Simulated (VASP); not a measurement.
# The cost of calculations on InGa3P4

The system is an interface cell of composition InGa3P4. A run at the HSE06 level (8 atoms, 4×3×2 k mesh) finished in 95 min in VASP, with 1 MPI rank on an AMD EPYC (Zen 5).

Cell: 8 atoms, edges of 4.156, 5.878 and 7.648 Å, angles of 90°. Single points with forces and stress, computed with VASP 6.6.1. Settings: no spin polarisation.

| Method | Basis | k mesh | Gap (eV) | Largest force (eV/Å) | Wall time | Hardware | Notes |
| --- | --- | --- | --- | --- | --- | --- | --- |
| PBEsol | PAW (Ga_d, In_d, P), 400 eV | 6×4×3 | 0.22 | 0.011 | 2.4 min | 1 MPI rank, Intel Xeon Platinum 8481C (Sapphire Rapids) |  |
| r²SCAN | PAW (Ga_d, In_d, P), 440 eV | 4×3×2 | 0.68 | 0.067 | 5.1 min | 1 MPI rank, Intel Xeon Platinum 8481C (Sapphire Rapids) | also fields on a grid |
| HSE06 | PAW (Ga_d, In_d, P), 400 eV | 4×3×2 | 1.10 | 0.047 | 95 min | 1 MPI rank, AMD EPYC (Zen 5) |  |

No ratio to PBEsol is drawn for r²SCAN or HSE06, since the runs differ in hardware or settings. The times of r²SCAN and HSE06 include a first step with PBE, which took 97 s and 49 s.

Each step of the HSE06 run was launched with `mpirun -np 1 vasp_std > vasp.out`.

Each time is the wall time of a single run on a shared host, where other jobs can slow it. Gaps lie between the cell's highest filled and lowest empty level on the k mesh. Results belong to these settings; their convergence is not shown here.
